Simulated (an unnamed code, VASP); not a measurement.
# How long does r²SCAN take for NaTaI6?

The system is a crystal of composition NaTaI6. A relaxation of cell and atoms at the r²SCAN+rVV10 level (8 atoms, 4×4×4 k mesh) finished in 62 s in the unnamed code, on 4 threads of an Arm Neoverse V2.

Starting cell: 8 atoms, space group Fm-3m, edges of 8.328 Å, angles of 60°, 51.05 Å³ per atom. Relaxation of cell and atoms, computed with the unnamed code. Settings: plane waves to 500 eV with PAW; a 4×4×4 k mesh; no spin polarisation. r²SCAN+rVV10 took 62 s on 4 threads of an Arm Neoverse V2. Result: relaxed volume 50.89 Å³/atom, gap 1.18 eV.

The cell is the same as at the start above. Single point with forces and stress, computed with VASP 6.6.1. Settings: plane waves to 500 eV with PAW (I, Na_pv, Ta_pv); a 4×4×4 k mesh; no spin polarisation; PBEsol. Result: gap 0.98 eV, pressure 0.0 GPa, largest force 0.009 eV/Å.

The r²SCAN+rVV10 run was launched with `dft run input.yaml --threads 4 --pin off --max-ram 4608MiB --backend cpu --events-out ev --progress --plain --runs-dir out`.

Times are wall-clock times, each measured once on a shared host, where other jobs can slow it. The unnamed code was a development build of December 2026, and later builds may differ in speed. Gaps are read on the k mesh, which can miss the band edges. The results hold for the settings shown, and need not be converged.
